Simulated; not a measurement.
# C6H4O2Se: results and run times by method

C6H4O2Se (SMILES O=Cc1c[se]cc1C=O) has 13 atoms, and is taken here as neutral and with spin multiplicity 1. A run at the CCSD(T)/def2-SVP level (164 basis functions) needed 4.1 min, on 2 threads of an Intel Xeon at 2.5 GHz (Skylake/Cascade Lake).

Neighbour distances: C–Se 1.86 Å, C–O 1.21 Å, C–C 1.38 to 1.49 Å, C–H 1.09 to 1.12 Å. Single points, run with an electronic-structure code. Each run used 2 threads of an Intel Xeon at 2.5 GHz (Skylake/Cascade Lake).
- MP2 (def2-TZVPP, 352 functions; 17 frozen orbitals): 79 s; energy −2780.86910 hartree, correlation energy −1.66464 hartree
- CCSD(T) (def2-SVP, 164 functions; 17 frozen orbitals): 4.1 min; energy −2779.92250 hartree, correlation energy −1.45264 hartree

No ratio is drawn from the two times, since the runs differ in settings.

Another geometry was used too. Neighbour distances: C–Se 1.84 Å, C–O 1.20 Å, C–C 1.37 to 1.46 Å, C–H 1.08 to 1.11 Å. Single point, computed with an electronic-structure code. Settings: def2-SVP (164 functions); no search from other starts. r²SCAN-D4 took 7.5 s on 2 threads of an Intel Xeon at 2.5 GHz (Skylake/Cascade Lake). Result: energy −2782.22425 hartree, HOMO–LUMO gap 3.20 eV.

The CCSD(T)/def2-SVP run was launched with `dft run input.yaml --threads 2 --pin off --max-ram 5220MiB --events-out events.jsonl --progress --plain --runs-dir runs`.

Times are wall-clock times, each measured once on a shared host, where other jobs can slow it. The times of the program are those of a development build of December 2026. Unless noted, its times include a search for a lower state from other starts. The results hold for the settings shown, and need not be converged.
